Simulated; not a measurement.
# How long does HSE06 take for CaMgO2?

The system is a periodic cell of composition CaMgO2. A run at the HSE06 level (64 atoms, 1×1×1 shifted k mesh) took 19 s, on one NVIDIA H100 GPU and 4 threads of an AMD EPYC 7R13 (Zen 3).

Cell: 64 atoms, space group P1, edges of 9.049 Å, angles of 90°, 11.58 Å³ per atom. Single point with forces, populations and analysis of states, run with an electronic-structure code. Settings: plane waves to 420 eV with PAW; a 1×1×1 shifted k mesh; no spin polarisation; symmetry off. HSE06 took 19 s on one NVIDIA H100 GPU and 4 threads of an AMD EPYC 7R13 (Zen 3). Result: gap 6.80 eV, largest force 0.143 eV/Å.

Starting cell: 64 atoms, space group P1, edges of 8.982 Å, angles of 90°, 11.32 Å³ per atom. Relaxation of the atoms and part of the cell, computed with an electronic-structure code. Further output: populations. Settings: plane waves to 420 eV with PAW; a 1×1×1 shifted k mesh; no spin polarisation; symmetry off. PBEsol took 8.8 s on one NVIDIA H100 GPU and 4 threads of an AMD EPYC 7R13 (Zen 3). Result: relaxed volume 11.58 Å³/atom, gap 5.01 eV.

The HSE06 run was launched with `dft run in.yaml --threads 4 --pin off --max-ram 42750MiB --runs-dir r --events-out ev --progress --plain --backend cuda --devices 0, --max-vram 37GiB`.

Each time is the wall time of a single run on a shared host, where other jobs can slow it. Other jobs may have used the GPU too. The program was a development build of December 2026, and later builds may differ in speed. Gaps are read on the k mesh, which can miss the band edges. The 1×1×1 mesh is coarse, and a denser one would cost more. Results belong to these settings; their convergence is not shown here.
